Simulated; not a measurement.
# C2H10AlP: results and run times by method

C2H10AlP (SMILES [CH3][AlH-]([CH3])[PH3+]) has 14 atoms, and is taken here as neutral and with spin multiplicity 1. A run at the CCSD(T)/def2-TZVPP level (286 basis functions) needed 2.7 min, on 4 threads of an Arm Neoverse V1. Every run below took under five minutes.

Neighbour distances include: Al–P 2.55 Å, Al–C 1.97 Å, P–H 1.41 Å, Al–H 1.61 Å. Single points, computed with an electronic-structure code. Each one ran with 4 threads of an Arm Neoverse V1.

| Method | Basis | Energy (hartree) | Correlation energy (hartree) | HOMO–LUMO gap (eV) | Dipole (D) | Wall time | Notes |
| --- | --- | --- | --- | --- | --- | --- | --- |
| LDA | def2-TZVPP (286 functions) | −662.91969 | – | 4.89 | – | 2.0 s |  |
| revPBE-D4 | def2-TZVPP (286 functions) | −665.94284 | – | 4.89 | – | 2.3 s |  |
| B97M-V | def2-TZVPP (286 functions) | −665.92042 | – | 5.30 | – | 10 s |  |
| r²SCAN-D4 | def2-TZVPP (286 functions) | −665.95486 | – | 5.39 | 3.69 | 5.5 s | also forces |
| CAM-B3LYP-D4 | def2-TZVPP (286 functions) | −666.02966 | – | 9.45 | – | 3.8 s |  |
| HSE06-D4 | def2-TZVPP (286 functions) | −665.69749 | – | 6.24 | – | 3.7 s |  |
| PBE0-D4 | def2-TZVPP (286 functions) | −665.71723 | – | 7.02 | – | 3.4 s |  |
| PBE-QIDH | def2-TZVPP (286 functions) | −665.52605 | – | – | – | 6.0 s | 12 frozen orbitals |
| MP2 | def2-QZVPP (554 functions) | −664.95156 | −0.66689 | – | – | 27 s | 12 frozen orbitals |
| RPA@PBE | def2-TZVPP (286 functions) | −665.35829 | −1.14560 | – | – | 6.5 s | 12 frozen orbitals |
| CCSD(T) | def2-TZVPP (286 functions) | −664.98189 | −0.71864 | – | – | 2.7 min | 12 frozen orbitals |

At the same numerical settings on the same kind of machine, PBE-QIDH/def2-TZVPP took about 3.0 times as long as LDA/def2-TZVPP, RPA@PBE/def2-TZVPP about 3.3 times and CCSD(T)/def2-TZVPP about 81 times. No ratio to LDA/def2-TZVPP is drawn for r²SCAN-D4/def2-TZVPP or MP2/def2-QZVPP, since the runs differ in settings.

The CCSD(T)/def2-TZVPP run was launched with `dft run in.yaml --threads 4 --pin off --events-out ev --progress --plain --max-ram 10444MiB`.

Times are wall-clock times, each measured once on a host shared with other jobs, which makes it rough. The times of the program are those of a development build of December 2026. Unless noted, its times include a search for a lower state from other starts. The results hold for the settings shown, and need not be converged.
